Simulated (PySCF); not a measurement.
# The cost of calculations on C4H2NO2

C4H2NO2 (SMILES [H]N=CC#CC(=O)[O-]) has 9 atoms, and is taken here with a charge of −1 and with spin multiplicity 1. An NMR calculation at the PBE0/pcSseg-1 level (129 basis functions) needed 14 s in PySCF, on 1 thread of an Intel Xeon at 2.6 GHz. Every run below took under a minute.

Neighbour distances include: C–O 1.23 to 1.24 Å, C–N 1.27 Å, C–C 1.21 to 1.52 Å, N–H 1.02 Å. NMR calculations with field gradients and a triplet excitation, computed with PySCF 2.14.0 (with in-house routines). Settings: pcSseg-1 (129 functions); density fitting. Hardware for each run: 1 thread of an Intel Xeon at 2.6 GHz.
- PBE0: 14 s; mean C shielding 60.4 ppm, mean H shielding 23.06 ppm, HOMO–LUMO gap 4.72 eV
- X3LYP (also fields on a grid): 18 s; mean C shielding 55.8 ppm, mean H shielding 23.27 ppm, HOMO–LUMO gap 4.43 eV

No cost ratio is given, since the runs differ in settings.

Times are wall-clock times, each measured once on a shared host, where other jobs can slow it. Results belong to these settings; their convergence is not shown here.
